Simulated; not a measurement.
# NaScO2 at 3 levels of theory: results, times and hardware

The system is a crystal of composition NaScO2. A run at the HSE06 level (4 atoms, 6×6×4 k mesh) needed 26 s, on 4 threads of an Arm Neoverse V2. Every run below took under a minute.

Cell: 4 atoms, space group Cmmm, edges of 3.195, 3.195 and 4.251 Å, angles of 90°, 90° and 87.6°, 10.84 Å³ per atom. Single points with forces, stress and bands on a path, run with an electronic-structure code. Settings: no spin polarisation. Hardware for each run: 4 threads of an Arm Neoverse V2.

| Method | Basis | k mesh | Gap (eV) | Pressure (GPa) | Wall time | Notes |
| --- | --- | --- | --- | --- | --- | --- |
| PBE | PAW, 420 eV | 8×8×6 | 1.26 | 4.6 | 1.1 s |  |
| r²SCAN | PAW, 500 eV | 8×8×6 | 1.68 | 0.5 | 2.7 s | also fields on a grid |
| HSE06 | PAW, 420 eV | 6×6×4 | 2.78 | 0.1 | 26 s |  |

No ratio to PBE is drawn for r²SCAN or HSE06, since the runs differ in settings.

The HSE06 run was launched with `dft run input.yaml --threads 4 --pin off --max-ram 3686MiB --backend cpu --events-out ev --progress --plain --runs-dir out`.

Times are wall-clock times, each measured once on a shared host, where other jobs can slow it. The times of the program are those of a development build of December 2026. Gaps are read on the k mesh, which can miss the band edges. Results belong to these settings; their convergence is not shown here.
